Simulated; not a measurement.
# How long does r²SCAN take for LiSrF3?

The system is a crystal of composition LiSrF3. A relaxation of cell and atoms at the r²SCAN+rVV10 level (10 atoms, 6×6×6 k mesh) took 2.2 min, on 4 threads of an Intel Xeon at 2.5 GHz (Skylake/Cascade Lake).

Starting cell: 10 atoms, space group R-3c, edges of 5.375 Å, angles of 61.6°, 11.38 Å³ per atom. Relaxation of cell and atoms, computed with an electronic-structure code. Settings: plane waves to 500 eV with PAW; a 6×6×6 k mesh; no spin polarisation. r²SCAN+rVV10 took 2.2 min on 4 threads of an Intel Xeon at 2.5 GHz (Skylake/Cascade Lake). Result: relaxed volume 11.14 Å³/atom, gap 8.49 eV.

Starting cell: 10 atoms, space group R3c, edges of 6.237 Å, angles of 58.7°, 16.66 Å³ per atom. Relaxation of cell and atoms, computed with an electronic-structure code. Settings: plane waves to 420 eV with PAW; a 4×4×4 k mesh; no spin polarisation. PBEsol took 86 s on 4 threads of an Intel Xeon at 2.5 GHz (Skylake/Cascade Lake). Result: relaxed volume 11.38 Å³/atom, gap 7.49 eV.

The r²SCAN+rVV10 run was launched with `dft run input.yaml --threads 4 --pin off --max-ram 4608MiB --backend cpu --events-out ev --progress --plain --runs-dir out`.

Each time is the wall time of a single run on a shared host, where other jobs can slow it. The program was a development build of December 2026, and later builds may differ in speed. Gaps are read on the k mesh, which can miss the band edges. Results belong to these settings; their convergence is not shown here.
